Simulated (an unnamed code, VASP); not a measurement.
# Timings for CsMnC3N3: PBE and r²SCAN

The system is a crystal of composition CsMnC3N3. A run at the r²SCAN level (16 atoms, 6×6×6 k mesh) took 35 min in VASP, with 1 MPI rank on an Intel Xeon.

Starting cell: 16 atoms, space group Fm-3m, edges of 7.500 Å, angles of 60°, 18.64 Å³ per atom. Relaxation of cell and atoms, computed with the unnamed code. Further output: populations. Settings: plane waves to 420 eV with PAW; a 6×6×6 k mesh; spin-polarised; PBE. Result: relaxed volume 16.11 Å³/atom, no gap, net moment 2.00 μB.

Another cell: 16 atoms, space group Fm-3m, edges of 7.489 Å, angles of 60°, 18.56 Å³ per atom. Single point with forces, stress and fields on a grid, computed with VASP 6.6.1. Settings: plane waves to 660 eV with PAW (C, Cs_sv, Mn_pv, N); a 6×6×6 k mesh; no spin polarisation. r²SCAN took 35 min with 1 MPI rank on an Intel Xeon. Result: no gap, pressure −6.0 GPa, largest force 1.238 eV/Å.

The forces show that the atoms are well away from equilibrium. The time of r²SCAN includes a first step with PBE, which took 12 min.

Each step of the r²SCAN run was launched with `mpirun -np 1 vasp_std > vasp.out`.

Each time is the wall time of a single run on a shared host, where other jobs can slow it. Results belong to these settings; their convergence is not shown here.
